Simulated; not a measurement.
# CHLiOSe at 2 levels of theory: results, times and hardware

CHLiOSe has 5 atoms, and is taken here as neutral and with spin multiplicity 1. A run at the r²SCAN-D4/def2-SVP level (74 basis functions) finished in 1.8 s, on 2 threads of an Intel Xeon at 2.5 GHz (Skylake/Cascade Lake). Every run below took under ten seconds.

Neighbour distances include: C–Se 2.36 Å, Li–Se 2.44 Å, C–O 1.17 Å, Li–O 1.77 Å. Single points, computed with an electronic-structure code. Each run used 2 threads of an Intel Xeon at 2.5 GHz (Skylake/Cascade Lake).
- r²SCAN-D4 (def2-SVP, 74 functions; no search from other starts): 1.8 s; energy −2522.55561 hartree, HOMO–LUMO gap 3.22 eV
- HF (STO-3G, 34 functions): 0.39 s; energy −2492.73304 hartree

No cost ratio is given, since the runs differ in settings.

The r²SCAN-D4/def2-SVP run was launched with `dft run input.yaml --threads 2 --pin off --max-ram 4350MiB --events-out events.jsonl --progress --plain --runs-dir runs`.

Times are wall-clock times, each measured once on a shared host, where other jobs can slow it. The times of the program are those of a development build of December 2026. Unless noted, its times include a search for a lower state from other starts. The results hold for the settings shown, and need not be converged.
